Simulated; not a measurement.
C4H7FO3 at 3 levels of theory: results, times and hardware

C4H7FO3 (SMILES CC(=O)OC(F)CO) has 15 atoms, and is taken here as neutral and with spin multiplicity 1. A run at the CCSD(T)/def2-SVP level (147 basis functions) took 52 s, on 4 threads of an Arm Neoverse V1. Every run below took under a minute.

Neighbour distances include: C–F 1.36 Å, C–O 1.21 to 1.44 Å, C–C 1.50 to 1.53 Å, O–H 0.97 Å. Single points, computed with an electronic-structure code. Each run used 4 threads of an Arm Neoverse V1.

Method   Basis                       Energy (hartree)  Correlation energy (hartree)  Wall time  Notes
MP2      def2-TZVPP (346 functions)  −481.39783        −1.61203                      9.9 s      8 frozen orbitals
CCSD(T)  def2-SVP (147 functions)    −480.57393        −1.36151                      52 s       8 frozen orbitals

No cost ratio is given, since the runs differ in settings.

Another geometry was used too. Neighbour distances include: C–F 1.37 Å, C–O 1.20 to 1.40 Å, C–C 1.50 to 1.54 Å, O–H 0.97 Å. Single point, computed with an electronic-structure code. Settings: def2-SVP (147 functions); no search from other starts. r²SCAN-D4 took 1.9 s on 4 threads of an Arm Neoverse V1. Result: energy −481.55089 hartree.

The CCSD(T)/def2-SVP run was launched with:
    dft run input.yaml --threads 4 --pin off --max-ram 7830MiB --events-out events.jsonl --progress --plain --runs-dir runs

Each time is the wall time of a single run on a shared host, where other jobs can slow it. The times of the program are those of a development build of December 2026. Unless noted, its times include a search for a lower state from other starts. The results hold for the settings shown, and need not be converged.
